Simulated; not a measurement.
TcO4 at 3 levels of theory: results, times and hardware

TcO4 has 5 atoms, and is taken here as neutral and with spin multiplicity 2. A run at the PBE0-D4/def2-TZVPD level (200 basis functions) took 11 s, on 4 threads of an Arm Neoverse V2, building on an earlier run. Every run below took under a minute.

Neighbour distances: Tc–O 1.72 Å. Single points, run with an electronic-structure code. Settings: def2-TZVPD (200 functions); unrestricted; no search from other starts; core potential; started from an earlier run. Each one ran with 4 threads of an Arm Neoverse V2.

Method     Energy (hartree)  Wall time
PBE-D4     −381.64022        13 s
r²SCAN-D4  −381.77955        33 s
PBE0-D4    −381.49846        11 s

No ratio to PBE-D4 is drawn for r²SCAN-D4 or PBE0-D4, because of a start from an earlier run.

The PBE0-D4 run was launched with:
    dft run in.yaml --threads 4 --pin off --events-out ev --progress --plain --max-ram 3916MiB

Times are wall-clock times, each measured once on a shared host, where other jobs can slow it. The times of the program are those of a development build of December 2026. Results belong to these settings; their convergence is not shown here.
